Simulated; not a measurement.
What PBE and CCSD(T) cost for C8S

C8S has 9 atoms, and is taken here with a charge of +1 and with spin multiplicity 2. A run at the CCSD(T)/def2-SVP level (130 basis functions) needed 63 s, on 4 threads of an Arm Neoverse V2, building on an earlier run. Every run below took under five minutes.

Neighbour distances: C–S 1.68 Å, C–C 1.25 to 1.33 Å. Single points, run with an electronic-structure code. Settings: unrestricted; no search from other starts; started from an earlier run. Each one ran with 4 threads of an Arm Neoverse V2.

Method     Basis                      Energy (hartree)  Correlation energy (hartree)  Wall time  Notes
LDA        def2-TZVP (285 functions)  −698.36176        –                             2.7 s
PBE-D4     def2-TZVP (285 functions)  −701.97016        –                             6.0 s      also forces
r²SCAN-D4  def2-TZVP (285 functions)  −702.29212        –                             11 s
HF         def2-TZVP (285 functions)  −699.93790        –                             16 s
HSE06-D4   def2-TZVP (285 functions)  −701.95239        –                             11 s
PBE0-D4    def2-TZVP (285 functions)  −701.97484        –                             11 s
MP2        def2-TZVP (285 functions)  −701.09995        −1.16204                      11 s       13 frozen orbitals
CCSD(T)    def2-SVP (130 functions)   −700.59175        −1.14089                      63 s       13 frozen orbitals

No ratio to PBE-D4/def2-TZVP is drawn for the higher levels, since the runs differ in settings. ⟨S²⟩ of the unrestricted determinant reaches 2.64, against 0.75 for a pure spin state. The T1 diagnostic reaches 0.073, so coupled cluster is less dependable here than usual.

The CCSD(T)/def2-SVP run was launched with:
    dft run in.yaml --threads 4 --pin off --events-out ev --progress --plain --max-ram 4787MiB

Times are wall-clock times, each measured once on a shared host, where other jobs can slow it. The times of the program are those of a development build of December 2026. The results hold for the settings shown, and need not be converged.
